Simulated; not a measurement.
# C5H7FN2: results and run times by method

C5H7FN2 (SMILES Cc1cc(F)n(C)n1) has 15 atoms, and is taken here as neutral and with spin multiplicity 1. A run at the r²SCAN-D4/def2-SVP level (147 basis functions) finished in 1.5 s, on 4 threads of an Arm Neoverse V2. Every run below took under ten seconds.

Neighbour distances include: C–F 1.34 Å, N–N 1.34 Å, C–N 1.32 to 1.44 Å, C–C 1.37 to 1.49 Å. Single points, computed with an electronic-structure code. Hardware for each run: 4 threads of an Arm Neoverse V2.

| Method | Basis | Energy (hartree) | Wall time | Notes |
| --- | --- | --- | --- | --- |
| r²SCAN-D4 | def2-SVP (147 functions) | −403.55095 | 1.5 s | no search from other starts |
| HF | STO-3G (47 functions) | −396.59726 | 0.14 s |  |

No ratio is drawn from the two times, since the runs differ in settings.

The r²SCAN-D4/def2-SVP run was launched with `dft run input.yaml --threads 4 --pin off --max-ram 7830MiB --events-out events.jsonl --progress --plain --runs-dir runs`.

Times are wall-clock times, each measured once on a host shared with other jobs, which makes it rough. The program was a development build of December 2026, and later builds may differ in speed. Unless noted, its times include a search for a lower state from other starts. The results hold for the settings shown, and need not be converged.
